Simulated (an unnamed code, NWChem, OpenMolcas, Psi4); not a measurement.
# What PBE and CCSD(T) cost for C3H7I

C3H7I has 11 atoms, and is taken here with a charge of +1 and with spin multiplicity 2. A run at the CCSD(T)/def2-SVP level (103 basis functions) took 7.7 min in the unnamed code, on 1 thread of an Arm Neoverse V2.

Neighbour distances: C–I 2.15 Å, C–C 1.51 to 1.52 Å, C–H 1.09 to 1.10 Å. Single points, computed with the unnamed code. Settings: def2-SVP (103 functions); unrestricted; core potential. Each one ran with 1 thread of an Arm Neoverse V2.

| Method | Energy (hartree) | Correlation energy (hartree) | Wall time | Notes |
| --- | --- | --- | --- | --- |
| PBE | −415.62058 | – | 35 s |  |
| SVWN5 | −414.25599 | – | 18 s |  |
| r²SCAN | −415.83911 | – | 1.7 min |  |
| HF | −413.93238 | – | 20 s |  |
| B3LYP | −415.89913 | – | 56 s |  |
| HSE06 | −415.65997 | – | 64 s |  |
| PBE0 | −415.66892 | – | 50 s |  |
| PBE-QIDH | −415.33101 | – | 76 s | 7 frozen orbitals |
| MP2 | −414.46273 | −0.53035 | 20 s | 7 frozen orbitals |
| RPA@PBE | −414.80111 | −0.91655 | 87 s | 7 frozen orbitals |
| CCSD(T) | −414.53317 | −0.60079 | 7.7 min | 7 frozen orbitals |

No ratio to PBE is drawn for the higher levels, because of different settings or searches for a lower state. MP2 gives 88 % of the correlation energy of CCSD(T).

The geometry is the same as above. Single points, computed with Psi4 1.11. Settings: def2-SVP (103 functions); unrestricted; core potential.

| Method | Energy (hartree) | Correlation energy (hartree) | Notes |
| --- | --- | --- | --- |
| PBE | −415.62058 | – |  |
| r²SCAN | −415.83888 | – | also forces |
| HF | −413.93238 | – |  |
| PBE0 | −415.66674 | – | also forces |
| B2PLYP | −415.37168 | – | 7 frozen orbitals; density fitting for correlation |
| MP2 | −414.46273 | −0.53035 | 7 frozen orbitals |
| MP3 | −414.50817 | −0.57579 | 7 frozen orbitals |

No ratio to PBE is drawn for the higher levels, since the runs differ in hardware or settings.

The geometry is the same as above. Single points, computed with OpenMolcas 26.06. Settings: def2-SVP (103 functions); unrestricted; core potential. Each run used 1 thread of an Arm Neoverse V1.

| Method | Energy (hartree) |
| --- | --- |
| PBE | −415.62058 |
| r²SCAN | −415.83910 |
| HF | −413.93238 |
| PBE0 | −415.66892 |

The geometry is the same as above. Single points, computed with NWChem 7.3.0. Settings: def2-SVP (103 functions); unrestricted; core potential.

| Method | Energy (hartree) | Correlation energy (hartree) | Notes |
| --- | --- | --- | --- |
| PBE0 | −415.66892 | – |  |
| B2PLYP | −415.37363 | – | 7 frozen orbitals |
| MP2 | −414.46273 | −0.53035 | 7 frozen orbitals |

No ratio to PBE0 is drawn for B2PLYP or MP2, because of different hardware or settings or possibly different loads on the hosts.

The CCSD(T) run was launched with `dft run run.yaml --threads 1 --pin off --max-ram 3480MiB --events-out events.jsonl --progress --plain --runs-dir runs`.

Each time is the wall time of a single run on a shared host, where other jobs can slow it. The times of the unnamed code are those of a development build of December 2026. Unless noted, its times include a search for a lower state from other starts. Results belong to these settings; their convergence is not shown here.
